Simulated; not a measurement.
# Cs7CdSn8I24: results and run times by method

The system is a supercell of composition Cs7CdSn8I24. A run at the HSE06 level (40 atoms, 1×1×1 shifted k mesh) needed 53 s, on one NVIDIA GB200 GPU and 8 threads of an Arm Neoverse V2. Every run below took under a minute.

Cell: 40 atoms, edges of 12.314 Å, angles of 90°, 46.69 Å³ per atom. Single point with forces, populations and analysis of states, run with an electronic-structure code. Settings: plane waves to 420 eV with PAW; a 1×1×1 shifted k mesh; spin-polarised; symmetry off. HSE06 took 53 s on one NVIDIA GB200 GPU and 8 threads of an Arm Neoverse V2. Result: largest force 0.169 eV/Å.

At one k point in this cell, the results of HSE06 may be off.

Starting cell: 40 atoms, edges of 12.314 Å, angles of 90°, 46.69 Å³ per atom. Its atoms' positions may differ from those above. Relaxation of the atoms, computed with an electronic-structure code. Further output: populations. Settings: plane waves to 420 eV with PAW; a 1×1×1 shifted k mesh; spin-polarised; symmetry off. PBEsol took 28 s on one NVIDIA GB200 GPU and 8 threads of an Arm Neoverse V2. Result: gap 0.35 eV, net moment 1.00 μB.

The HSE06 run was launched with `dft run in.yaml --threads 8 --pin off --max-ram 118750MiB --runs-dir r --events-out ev --progress --plain --backend cuda --devices 0, --max-vram 170GiB`.

Times are wall-clock times, each measured once on a shared host, where other jobs can slow it. Other jobs may have used the GPU too. The times of the program are those of a development build of December 2026. With spin, its times can include a search for a lower state. Gaps lie between the cell's highest filled and lowest empty level on the k mesh. Results belong to these settings; their convergence is not shown here.
